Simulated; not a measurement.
# What PBE and CCSD(T) cost for CH6NS

CH6NS has 9 atoms, and is taken here as neutral and with spin multiplicity 2. A run at the CCSD(T)/def2-TZVPP level (188 basis functions) finished in 3.1 min, on 4 threads of an Arm Neoverse N1. Every run below took under five minutes.

Neighbour distances: C–N 1.42 Å, S–H 1.34 Å, N–H 1.01 Å, C–H 1.09 to 1.15 Å. No bond of normal length joins CH5N and HS, which come within 1.96 Å. Single points, computed with an electronic-structure code. Settings: unrestricted. Each one ran with 4 threads of an Arm Neoverse N1.

| Method | Basis | Energy (hartree) | Correlation energy (hartree) | Wall time | Notes |
| --- | --- | --- | --- | --- | --- |
| LDA | def2-TZVPP (188 functions) | −492.42326 | – | 2.8 s |  |
| PBE-D4 | def2-TZVPP (188 functions) | −494.36252 | – | 4.8 s |  |
| B97M-V | def2-TZVPP (188 functions) | −494.53974 | – | 15 s |  |
| r²SCAN-D4 | def2-TZVPP (188 functions) | −494.57056 | – | 9.0 s |  |
| HF | STO-3G (25 functions) | −487.72456 | – | 0.25 s |  |
| B3LYP-D4 | def2-TZVPP (188 functions) | −494.68874 | – | 6.0 s |  |
| PBE0-D4 | def2-TZVPP (188 functions) | −494.40079 | – | 6.5 s |  |
| ωB97M-V | def2-TZVPP (188 functions) | −494.56625 | – | 30 s |  |
| B2PLYP | def2-TZVPP (188 functions) | −494.43647 | – | 8.5 s | 7 frozen orbitals |
| MP2 | def2-QZVPP (364 functions) | −493.96439 | −0.60911 | 54 s | 7 frozen orbitals |
| RPA@PBE | def2-TZVPP (188 functions) | −494.28361 | −0.99658 | 9.5 s | 7 frozen orbitals |
| CCSD(T) | def2-TZVPP (188 functions) | −493.97709 | −0.63836 | 3.1 min | 7 frozen orbitals |

No ratio to PBE-D4/def2-TZVPP is drawn for the higher levels, because of different settings or searches for a lower state.

The CCSD(T)/def2-TZVPP run was launched with `dft run in.yaml --threads 4 --pin off --events-out ev --progress --plain --max-ram 9574MiB`.

Each time is the wall time of a single run on a shared host, where other jobs can slow it. The times of the program are those of a development build of December 2026. Unless noted, its times include a search for a lower state from other starts. The results hold for the settings shown, and need not be converged.
